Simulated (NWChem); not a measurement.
# Timings for CH2BClNP: HF, PBE0 and more

CH2BClNP (SMILES N#CB(P)Cl) has 7 atoms, and is taken here as neutral and with spin multiplicity 1. A run at the PBE0/def2-SVP level (88 basis functions) needed 26 s in NWChem, on 1 thread of an Intel Xeon 6975P-C (Granite Rapids). Every run below took under five minutes.

Neighbour distances include: B–Cl 1.71 Å, B–P 1.89 Å, C–N 1.15 Å, B–C 1.52 Å. Single points with forces, computed with NWChem 7.3.0. Each run used 1 thread of an Intel Xeon 6975P-C (Granite Rapids).

| Method | Basis | Energy (hartree) | Dipole (D) | Wall time |
| --- | --- | --- | --- | --- |
| HF | def2-SVP (88 functions) | −918.09750 | 2.88 | 14 s |
| CAM-B3LYP | cc-pVDZ | −920.44941 | – | 96 s |
| PBE0 | def2-SVP (88 functions) | −919.72175 | 2.94 | 26 s |

No ratio to HF/def2-SVP is drawn for CAM-B3LYP/cc-pVDZ or PBE0/def2-SVP, since the runs differ in settings.

The PBE0/def2-SVP run was launched with `nwchem run.nw > run.out`.

Each time is the wall time of a single run on a shared host, where other jobs can slow it. The results hold for the settings shown, and need not be converged.
